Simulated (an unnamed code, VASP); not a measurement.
# What PBE and B3LYP cost for LaAlO3

The system is a periodic cell of composition LaAlO3. A run at the B3LYP level (40 atoms, 1×1×1 shifted k mesh) needed 40 s in the unnamed code, on 8 threads of an Arm Neoverse V1.

Cell: 40 atoms, space group R-3c, edges of 5.395, 10.789 and 10.789 Å, angles of 60.2°, 11.16 Å³ per atom. Single points with forces, run with the unnamed code. Settings: a 1×1×1 shifted k mesh; no spin polarisation.

| Method | Basis | Gap (eV) | Pressure (GPa) | Largest force (eV/Å) | Wall time | Hardware | Notes |
| --- | --- | --- | --- | --- | --- | --- | --- |
| LDA | PAW (an earlier set), 420 eV | 4.31 | −11.5 | 0.077 | 1.5 s | 8 threads, Arm Neoverse V2 | also stress |
| PBE | PAW (an earlier set), 420 eV | 4.40 | – | 0.060 | 3.2 s | 8 threads, Arm Neoverse V2 |  |
| r²SCAN | PAW (an earlier set), 500 eV | 4.95 | −4.1 | 0.050 | 5.3 s | 8 threads, Arm Neoverse V2 | also stress |
| B3LYP | PAW (an earlier set), 420 eV | 6.55 | – | 0.055 | 40 s | 8 threads, Arm Neoverse V1 |  |
| HSE06 | PAW (an earlier set), 420 eV | 6.11 | −5.8 | 0.059 | 45 s | 8 threads, Arm Neoverse V2 | also stress |
| PBE0 | PAW (an earlier set), 420 eV | 6.87 | – | 0.059 | 39 s | 8 threads, Arm Neoverse V2 |  |

At the same numerical settings on the same kind of machine, HSE06 took about 31 times as long as LDA. No ratio to LDA is drawn for r²SCAN, B3LYP or PBE0, since the runs differ in hardware or settings. From PBE to B3LYP the gap goes from 4.40 to 6.55 eV.

The cell is the same as above. Single point with forces and stress, computed with VASP 6.6.1. Settings: plane waves to 580 eV with PAW (Al, La, O); a 1×1×1 k mesh; no spin polarisation; r²SCANh (PRECFOCK = Fast) on one NVIDIA H100 GPU and 1 MPI rank on an AMD EPYC 7R13 (Zen 3). Result: gap 5.35 eV, pressure −1.6 GPa, largest force 0.500 eV/Å.

The B3LYP run was launched with `dft run input.yaml --threads 8 --pin off --max-ram 18841MiB --backend cpu --events-out ev --progress --plain --runs-dir out`.

Each time is the wall time of a single run on a shared host, where other jobs can slow it. The times of the unnamed code are those of a development build of December 2026. Gaps are read on the k mesh, which can miss the band edges. The 1×1×1 mesh is coarse, and a denser one would cost more. Results belong to these settings; their convergence is not shown here.
